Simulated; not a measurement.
# CH2NSn at 2 levels of theory: results, times and hardware

CH2NSn (SMILES N[C]#[Sn]) has 5 atoms, and is taken here as neutral and with spin multiplicity 2. A run at the r²SCAN-D4/def2-SVP level (64 basis functions) finished in 3.3 s, on 1 thread of an Intel Xeon Platinum 8259CL (Cascade Lake). Every run below took under ten seconds.

Neighbour distances: Sn–C 1.97 Å, C–N 1.32 Å, N–H 1.01 Å. Single points, run with an electronic-structure code. Settings: unrestricted. Each one ran with 1 thread of an Intel Xeon Platinum 8259CL (Cascade Lake).
- r²SCAN-D4 (def2-SVP, 64 functions; no search from other starts; core potential): 3.3 s; energy −308.22865 hartree
- HF (STO-3G, 39 functions): 3.3 s; energy −6055.45425 hartree

No cost ratio is given, since the runs differ in settings. ⟨S²⟩ of the unrestricted determinant reaches 1.14, against 0.75 for a pure spin state.

The r²SCAN-D4/def2-SVP run was launched with `dft run input.yaml --threads 1 --pin off --max-ram 2610MiB --events-out events.jsonl --progress --plain --runs-dir runs`.

Each time is the wall time of a single run on a host shared with other jobs, which makes it rough. The program was a development build of December 2026, and later builds may differ in speed. Unless noted, its times include a search for a lower state from other starts. The results hold for the settings shown, and need not be converged.
